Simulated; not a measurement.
# Timings for LiAg3: PBE and r²SCAN

The system is a crystal of composition LiAg3. A relaxation of cell and atoms at the r²SCAN level (4 atoms, 14×14×14 k mesh) took 3.9 min, on 1 thread of an Intel Xeon 6975P-C (Granite Rapids). Every run below took under five minutes.

Starting cell: 4 atoms, space group I4/mmm, edges of 4.958 Å, angles of 131.9°, 131.9° and 70.4°, 16.56 Å³ per atom. Relaxations of cell and atoms, run with an electronic-structure code. Settings: no spin polarisation.
- PBE-D3(BJ) (plane waves to 420 eV with PAW; 16×16×16 mesh): 3.6 min on 1 thread of an Arm Neoverse V1; relaxed volume 16.05 Å³/atom, no gap
- r²SCAN (plane waves to 500 eV with PAW; 14×14×14 mesh): 3.9 min on 1 thread of an Intel Xeon 6975P-C (Granite Rapids); relaxed volume 16.56 Å³/atom, no gap

No ratio is drawn from the two times, since the runs differ in hardware and settings.

The r²SCAN run was launched with `dft run input.yaml --threads 1 --pin off --max-ram 2560MiB --backend cpu --events-out ev --progress --plain --runs-dir out`.

Each time is the wall time of a single run on a host shared with other jobs, which makes it rough. The times of the program are those of a development build of December 2026. The results hold for the settings shown, and need not be converged.
